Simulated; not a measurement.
# Pt3Pd at 9 levels of theory: results, times and hardware

Pt3Pd has 4 atoms, and is taken here as neutral and with spin multiplicity 1. A run at the CCSD(T)/def2-SVP level (127 basis functions) finished in 54 s, on 4 threads of an AMD EPYC 7B13 (Zen 3), building on an earlier run. Every run below took under a minute.

Neighbour distances: Pt–Pt 2.45 to 2.52 Å, Pt–Pd 2.63 Å. Single points, run with an electronic-structure code. Settings: no search from other starts; core potential; started from an earlier run. Each one ran with 4 threads of an AMD EPYC 7B13 (Zen 3).

| Method | Basis | Energy (hartree) | Correlation energy (hartree) | HOMO–LUMO gap (eV) | Dipole (D) | Wall time | Notes |
| --- | --- | --- | --- | --- | --- | --- | --- |
| PBE-D4 | def2-TZVP (160 functions) | −486.13905 | – | 0.07 | – | 1.9 s |  |
| r²SCAN-D4 | def2-TZVP (160 functions) | −486.15400 | – | 0.27 | 1.29 | 4.6 s | also forces |
| HF | def2-TZVP (160 functions) | −482.21035 | – | 7.93 | – | 4.4 s |  |
| B3LYP-D4 | def2-TZVP (160 functions) | −486.12031 | – | 1.63 | – | 3.9 s |  |
| PBE0-D4 | def2-TZVP (160 functions) | −485.90077 | – | 2.02 | – | 3.1 s |  |
| r²SCAN0-D4 | def2-TZVP (160 functions) | −485.87576 | – | 2.16 | – | 9.5 s |  |
| MP2 | def2-TZVP (160 functions) | −484.12646 | −1.91611 | – | – | 3.8 s | no frozen orbitals |
| RPA@PBE | def2-TZVP (160 functions) | −484.51844 | −2.44994 | – | – | 16 s | no frozen orbitals |
| CCSD(T) | def2-SVP (127 functions) | −483.62400 | −1.47043 | – | – | 54 s | no frozen orbitals |

No ratio to PBE-D4/def2-TZVP is drawn for the higher levels, because of different settings or a start from an earlier run. The T1 diagnostic reaches 0.056, so coupled cluster is less dependable here than usual.

The CCSD(T)/def2-SVP run was launched with `dft run in.yaml --threads 4 --pin off --events-out ev --progress --plain --max-ram 3916MiB`.

Times are wall-clock times, each measured once on a host shared with other jobs, which makes it rough. The program was a development build of December 2026, and later builds may differ in speed. Results belong to these settings; their convergence is not shown here.
